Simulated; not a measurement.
# What PBE and CCSD(T) cost for C2H9NOSi

C2H9NOSi (SMILES CCO[SiH2]N) has 14 atoms, and is taken here as neutral and with spin multiplicity 1. A run at the CCSD(T)/def2-TZVPP level (292 basis functions) needed 6.5 min, on 4 threads of an Arm Neoverse V1. Every run below took under ten minutes.

Neighbour distances include: Si–O 1.64 Å, Si–N 1.71 Å, C–O 1.41 Å, C–C 1.51 Å. Single points, run with an electronic-structure code. Each one ran with 4 threads of an Arm Neoverse V1.

| Method | Basis | Energy (hartree) | Correlation energy (hartree) | HOMO–LUMO gap (eV) | Dipole (D) | Wall time | Notes |
| --- | --- | --- | --- | --- | --- | --- | --- |
| PBE-D4 | def2-TZVPP (292 functions) | −500.85327 | – | 6.01 | 1.99 | 3.5 s | also forces |
| r²SCAN-D4 | def2-TZVPP (292 functions) | −501.12044 | – | 6.93 | 2.02 | 7.0 s | also forces |
| B3LYP-D4 | def2-TZVPP (292 functions) | −501.31122 | – | 7.73 | 2.01 | 7.0 s | also forces |
| PBE0-D4 | def2-TZVPP (292 functions) | −500.90316 | – | 8.29 | – | 4.0 s |  |
| ωB97X-V | def2-TZVPP (292 functions) | −501.15458 | – | 12.67 | – | 11 s |  |
| B2PLYP | def2-TZVPP (292 functions) | −500.97491 | – | – | – | 8.0 s | 9 frozen orbitals |
| MP2 | def2-QZVPP (568 functions) | −500.41159 | −0.99415 | – | – | 46 s | 9 frozen orbitals |
| CCSD(T) | def2-TZVPP (292 functions) | −500.40889 | −1.01153 | – | – | 6.5 min | 9 frozen orbitals |

At the same numerical settings on the same kind of machine, r²SCAN-D4/def2-TZVPP took about 2.0 times as long as PBE-D4/def2-TZVPP, and B3LYP-D4/def2-TZVPP about 2.0 times. No ratio to PBE-D4/def2-TZVPP is drawn for the other higher levels, since the runs differ in settings.

The CCSD(T)/def2-TZVPP run was launched with `dft run in.yaml --threads 4 --pin off --events-out ev --progress --plain --max-ram 10444MiB`.

Times are wall-clock times, each measured once on a host shared with other jobs, which makes it rough. The program was a development build of December 2026, and later builds may differ in speed. Unless noted, its times include a search for a lower state from other starts. Results belong to these settings; their convergence is not shown here.
